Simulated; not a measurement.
BSiHS at 2 levels of theory: results, times and hardware

BSiHS (SMILES [SiH]B=S) has 4 atoms, and is taken here as neutral and with spin multiplicity 3, which need not be its ground state. A run at the r²SCAN-D4/def2-SVP level (55 basis functions) finished in 1.2 s, on 1 thread of an Intel Xeon 6975P-C (Granite Rapids). Every run below took under ten seconds.

Neighbour distances: B–S 1.65 Å, B–Si 1.82 Å, Si–H 1.44 Å. Single points, run with an electronic-structure code. Settings: unrestricted. Each one ran with 1 thread of an Intel Xeon 6975P-C (Granite Rapids).

Method     Basis                    Energy (hartree)  Wall time  Notes
r²SCAN-D4  def2-SVP (55 functions)  −712.75228        1.2 s      no search from other starts
HF         STO-3G (24 functions)    −703.61418        0.14 s

No cost ratio is given, since the runs differ in settings. ⟨S²⟩ of the unrestricted determinant reaches 2.22, against 2.00 for a pure spin state.

The r²SCAN-D4/def2-SVP run was launched with:
    dft run input.yaml --threads 1 --pin off --max-ram 2610MiB --events-out events.jsonl --progress --plain --runs-dir runs

Times are wall-clock times, each measured once on a shared host, where other jobs can slow it. The times of the program are those of a development build of December 2026. Unless noted, its times include a search for a lower state from other starts. Results belong to these settings; their convergence is not shown here.
